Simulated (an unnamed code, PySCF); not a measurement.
# C6H8N2 at 4 levels of theory: results, times and hardware

C6H8N2 (SMILES Cc1cncnc1C) has 16 atoms, and is taken here as neutral and with spin multiplicity 1. A run at the CCSD(T)/def2-SVP level (152 basis functions) needed 1.9 min in the unnamed code, on 2 threads of an Intel Xeon at 2.5 GHz (Skylake/Cascade Lake).

Neighbour distances: C–N 1.33 to 1.34 Å, C–C 1.40 to 1.50 Å, C–H 1.10 Å. Single points, computed with the unnamed code. Hardware for each run: 2 threads of an Intel Xeon at 2.5 GHz (Skylake/Cascade Lake).
- MP2 (def2-TZVPP, 360 functions; 8 frozen orbitals): 44 s; energy −342.25855 hartree, correlation energy −1.36596 hartree
- CCSD(T) (def2-SVP, 152 functions; 8 frozen orbitals): 1.9 min; energy −341.73557 hartree, correlation energy −1.22052 hartree

No cost ratio is given, since the runs differ in settings.

Another geometry was used too. Neighbour distances: C–N 1.32 to 1.33 Å, C–C 1.39 to 1.49 Å, C–H 1.08 to 1.09 Å. NMR calculation, computed with PySCF 2.14.0 (with in-house routines). Settings: pcSseg-1 (176 functions); density fitting; PBE0. Result: mean C shielding 74.6 ppm, mean H shielding 27.65 ppm, HOMO–LUMO gap 6.24 eV.

Neighbour distances: C–N 1.32 to 1.33 Å, C–C 1.39 to 1.49 Å, C–H 1.08 to 1.09 Å. Single point, run with the unnamed code. Settings: def2-SVP (152 functions); no search from other starts. r²SCAN-D4 took 6.0 s on 2 threads of an Intel Xeon at 2.5 GHz (Skylake/Cascade Lake). Result: energy −342.51079 hartree, HOMO–LUMO gap 4.14 eV.

The CCSD(T)/def2-SVP run was launched with `dft run input.yaml --threads 2 --pin off --max-ram 5220MiB --events-out events.jsonl --progress --plain --runs-dir runs`.

Each time is the wall time of a single run on a host shared with other jobs, which makes it rough. The times of the unnamed code are those of a development build of December 2026. Unless noted, its times include a search for a lower state from other starts. The results hold for the settings shown, and need not be converged.
